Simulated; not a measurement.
CH3AlFO2: results and run times by method

CH3AlFO2 (SMILES O[CH+][Al]([OH])[F]) has 8 atoms, and is taken here with a charge of +1 and with spin multiplicity 1. A run at the r²SCAN-D4/def2-SVP level (89 basis functions) took 1.5 s, on 2 threads of an Arm Neoverse V1.

Neighbour distances include: Al–F 1.62 Å, Al–O 1.61 Å, Al–C 2.11 Å, C–O 1.23 Å. Single points, run with an electronic-structure code. Each one ran with 2 threads of an Arm Neoverse V1.

Method     Basis                    Energy (hartree)  Wall time  Notes
r²SCAN-D4  def2-SVP (89 functions)  −531.96401        1.5 s      no search from other starts
HF         STO-3G (32 functions)    −523.73288        0.14 s

No cost ratio is given, since the runs differ in settings.

The r²SCAN-D4/def2-SVP run was launched with:
    dft run input.yaml --threads 2 --pin off --max-ram 4350MiB --events-out events.jsonl --progress --plain --runs-dir runs

Times are wall-clock times, each measured once on a host shared with other jobs, which makes it rough. The times of the program are those of a development build of December 2026. Unless noted, its times include a search for a lower state from other starts. Results belong to these settings; their convergence is not shown here.
